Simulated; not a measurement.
# The cost of calculations on W27H2O

The system is a slab of composition W27H2O. A run at the r²SCAN+rVV10 level (30 atoms, 3×3×1 k mesh) needed 2.2 min, on 8 threads of an Intel Xeon Platinum 8259CL (Cascade Lake). Every run below took under five minutes.

Cell: 30 atoms, edges of 9.480, 8.210 and 20.969 Å, angles of 90°, 90° and 54.7°. Single points with forces, computed with an electronic-structure code. Settings: a 3×3×1 k mesh; no spin polarisation. Hardware for each run: 8 threads of an Intel Xeon Platinum 8259CL (Cascade Lake).

| Method | Basis | Gap (eV) | Largest force (eV/Å) | Wall time |
| --- | --- | --- | --- | --- |
| RPBE | PAW, 420 eV | none | 0.682 | 23 s |
| revPBE-D3(BJ) | PAW, 420 eV | none | 0.674 | 24 s |
| r²SCAN+rVV10 | PAW, 500 eV | none | 0.865 | 2.2 min |

No ratio to RPBE is drawn for r²SCAN+rVV10, since the runs differ in settings. The forces show that the atoms are well away from equilibrium.

The r²SCAN+rVV10 run was launched with `dft run input.yaml --threads 8 --pin off --max-ram 15360MiB --backend cpu --events-out ev --progress --plain --runs-dir out`.

Each time is the wall time of a single run on a host shared with other jobs, which makes it rough. The times of the program are those of a development build of December 2026. The results hold for the settings shown, and need not be converged.
